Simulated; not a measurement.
# The cost of calculations on C3H9ClHfS3

C3H9ClHfS3 has 17 atoms, and is taken here as neutral and with spin multiplicity 1. A run at the CCSD(T)/def2-TZVPP level (443 basis functions) needed 24 s, on one NVIDIA H100 GPU and 4 threads of an AMD EPYC 7R13 (Zen 3).

Neighbour distances include: Hf–Cl 2.35 Å, Hf–S 2.40 to 2.42 Å, Hf–C 3.06 to 3.13 Å, C–S 1.83 Å. Single points, computed with an electronic-structure code. Settings: core potential. Each one ran with one NVIDIA H100 GPU and 4 threads of an AMD EPYC 7R13 (Zen 3).

| Method | Basis | Energy (hartree) | Correlation energy (hartree) | HOMO–LUMO gap (eV) | Dipole (D) | Wall time | Notes |
| --- | --- | --- | --- | --- | --- | --- | --- |
| LDA | def2-TZVPP (443 functions) | −1816.01284 | – | 3.11 | – | 5.5 s |  |
| BLYP-D4 | def2-TZVPP (443 functions) | −1822.78700 | – | 3.21 | – | 3.7 s |  |
| B97M-V | def2-TZVPP (443 functions) | −1822.45411 | – | 3.76 | – | 4.5 s |  |
| r²SCAN-D4 | def2-TZVPP (443 functions) | −1822.70657 | – | 3.65 | 1.67 | 6.0 s | also forces |
| HSE06-D4 | def2-TZVPP (443 functions) | −1822.10831 | – | 4.42 | – | 7.0 s |  |
| PBE0-D4 | def2-TZVPP (443 functions) | −1822.14757 | – | 5.19 | – | 3.5 s |  |
| r²SCANh-D4 | def2-TZVPP (443 functions) | −1822.67720 | – | 4.37 | – | 6.0 s |  |
| B2PLYP | def2-TZVPP (443 functions) | −1822.12726 | – | – | – | 4.1 s | 23 frozen orbitals |
| MP2 | def2-QZVPP (802 functions) | −1820.51704 | −1.73117 | – | – | 8.5 s | 23 frozen orbitals |
| RPA@PBE | def2-TZVPP (443 functions) | −1821.20762 | −2.58605 | – | – | 6.5 s | 23 frozen orbitals |
| CCSD(T) | def2-TZVPP (443 functions) | −1820.47651 | −1.74267 | – | – | 24 s | 23 frozen orbitals |

No ratio to LDA/def2-TZVPP is drawn for the higher levels, because of different settings or a GPU on a shared host.

The CCSD(T)/def2-TZVPP run was launched with `dft run in.yaml --threads 4 --pin off --events-out ev --progress --plain --max-ram 66560MiB --backend cuda --devices 0, --max-vram 37GiB`.

Each time is the wall time of a single run on a host shared with other jobs, which makes it rough. Other jobs may have used the GPU too. The times of the program are those of a development build of December 2026. Unless noted, its times include a search for a lower state from other starts. Results belong to these settings; their convergence is not shown here.
